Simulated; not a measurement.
# C5H6BFO: results and run times by method

C5H6BFO (SMILES COC1=CC(F)=CB1) has 14 atoms, and is taken here as neutral and with spin multiplicity 1. A run at the r²SCAN-D4/def2-SVP level (142 basis functions) finished in 5.4 s, on 2 threads of an AMD EPYC 7R43 (Zen 3). Every run below took under ten seconds.

Neighbour distances include: C–F 1.33 Å, C–O 1.35 to 1.41 Å, C–C 1.35 to 1.46 Å, B–C 1.53 to 1.62 Å. Single points, computed with an electronic-structure code. Hardware for each run: 2 threads of an AMD EPYC 7R43 (Zen 3).

| Method | Basis | Energy (hartree) | HOMO–LUMO gap (eV) | Wall time | Notes |
| --- | --- | --- | --- | --- | --- |
| r²SCAN-D4 | def2-SVP (142 functions) | −393.47582 | 1.47 | 5.4 s | no search from other starts |
| HF | STO-3G (46 functions) | −386.70392 | – | 0.89 s |  |

No ratio is drawn from the two times, since the runs differ in settings.

The r²SCAN-D4/def2-SVP run was launched with `dft run input.yaml --threads 2 --pin off --max-ram 5220MiB --events-out events.jsonl --progress --plain --runs-dir runs`.

Times are wall-clock times, each measured once on a shared host, where other jobs can slow it. The times of the program are those of a development build of December 2026. Unless noted, its times include a search for a lower state from other starts. The results hold for the settings shown, and need not be converged.
